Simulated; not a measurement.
# Si2H3OClF2 at 12 levels of theory: results, times and hardware

Si2H3OClF2 (SMILES F[Si](F)(Cl)O[SiH3]) has 9 atoms, and is taken here as neutral and with spin multiplicity 1. A run at the CCSD(T)/def2-TZVPP level (261 basis functions) finished in 2.5 min, on 4 threads of an Intel Xeon Platinum 8259CL (Cascade Lake). Every run below took under five minutes.

Neighbour distances: Si–Cl 2.01 Å, Si–F 1.57 Å, Si–O 1.59 to 1.64 Å, Si–H 1.48 Å. Single points, run with an electronic-structure code. Each one ran with 4 threads of an Intel Xeon Platinum 8259CL (Cascade Lake).

| Method | Basis | Energy (hartree) | Correlation energy (hartree) | HOMO–LUMO gap (eV) | Dipole (D) | Wall time | Notes |
| --- | --- | --- | --- | --- | --- | --- | --- |
| LDA | def2-TZVPP (261 functions) | −1310.72802 | – | 6.71 | – | 1.4 s |  |
| revPBE-D4 | def2-TZVPP (261 functions) | −1316.05200 | – | 6.98 | – | 2.1 s |  |
| B97M-V | def2-TZVPP (261 functions) | −1315.98982 | – | 7.57 | – | 7.5 s |  |
| r²SCAN-D4 | def2-TZVPP (261 functions) | −1316.15493 | – | 7.73 | 1.74 | 4.4 s | also forces |
| CAM-B3LYP-D4 | def2-TZVPP (261 functions) | −1316.32539 | – | 11.65 | – | 4.4 s |  |
| HSE06-D4 | def2-TZVPP (261 functions) | −1315.65397 | – | 8.48 | – | 4.0 s |  |
| PBE0-D4 | def2-TZVPP (261 functions) | −1315.68647 | – | 9.26 | – | 3.7 s |  |
| PBE-QIDH | def2-TZVPP (261 functions) | −1315.40528 | – | – | – | 6.0 s | 18 frozen orbitals |
| MP2 | def2-QZVPP (471 functions) | −1314.62837 | −1.25426 | – | – | 22 s | 18 frozen orbitals |
| RPA@PBE | def2-TZVPP (261 functions) | −1315.05629 | −1.81028 | – | – | 4.8 s | 18 frozen orbitals |
| CCSD(T) | def2-TZVPP (261 functions) | −1314.55220 | −1.22408 | – | – | 2.5 min | 18 frozen orbitals |

With matching settings and hardware, PBE-QIDH/def2-TZVPP took about 4.1 times as long as LDA/def2-TZVPP, RPA@PBE/def2-TZVPP about 3.3 times and CCSD(T)/def2-TZVPP about 100 times. No ratio to LDA/def2-TZVPP is drawn for r²SCAN-D4/def2-TZVPP or MP2/def2-QZVPP, since the runs differ in settings.

Another geometry was used too. Neighbour distances: Si–Cl 2.02 Å, Si–F 1.57 Å, Si–O 1.59 to 1.65 Å, Si–H 1.48 Å. The geometry need not be a minimum. Single points, computed with an electronic-structure code.

| Method | Basis | Energy (hartree) | Correlation energy (hartree) | Wall time | Hardware | Notes |
| --- | --- | --- | --- | --- | --- | --- |
| PBE-D4 | def2-TZVPP (261 functions) | −1315.58901 | – | 2.1 s | 4 threads, AMD EPYC 7R13 (Zen 3) |  |
| MP2 | def2-QZVPP (471 functions) | −1314.62898 | −1.25513 | 7.5 s | 1 × NVIDIA H100 + 4 threads, AMD EPYC 7R13 (Zen 3) | 18 frozen orbitals |
| CCSD(T) | def2-TZVPP (261 functions) | −1314.55275 | −1.22487 | 9.5 s | 1 × NVIDIA H100 + 4 threads, AMD EPYC 7R13 (Zen 3) | 18 frozen orbitals |

No ratio to PBE-D4/def2-TZVPP is drawn for MP2/def2-QZVPP or CCSD(T)/def2-TZVPP, since the runs differ in hardware or settings.

Neighbour distances at the start: Si–Cl 2.01 Å, Si–F 1.57 Å, Si–O 1.60 to 1.67 Å, Si–H 1.48 Å. Geometry optimisation, run with an electronic-structure code. Settings: def2-TZVP (222 functions). PBE0-D4 took 45 s on one NVIDIA H100 GPU and 4 threads of an AMD EPYC 7R13 (Zen 3). Result: energy −1315.68638 hartree, dipole 1.94 D.

The CCSD(T)/def2-TZVPP (CPU) run was launched with `dft run in.yaml --threads 4 --pin off --events-out ev --progress --plain --max-ram 10444MiB`.

Each time is the wall time of a single run on a host shared with other jobs, which makes it rough. Other jobs may have used the GPU too. The program was a development build of December 2026, and later builds may differ in speed. Unless noted, its times include a search for a lower state from other starts. Results belong to these settings; their convergence is not shown here.
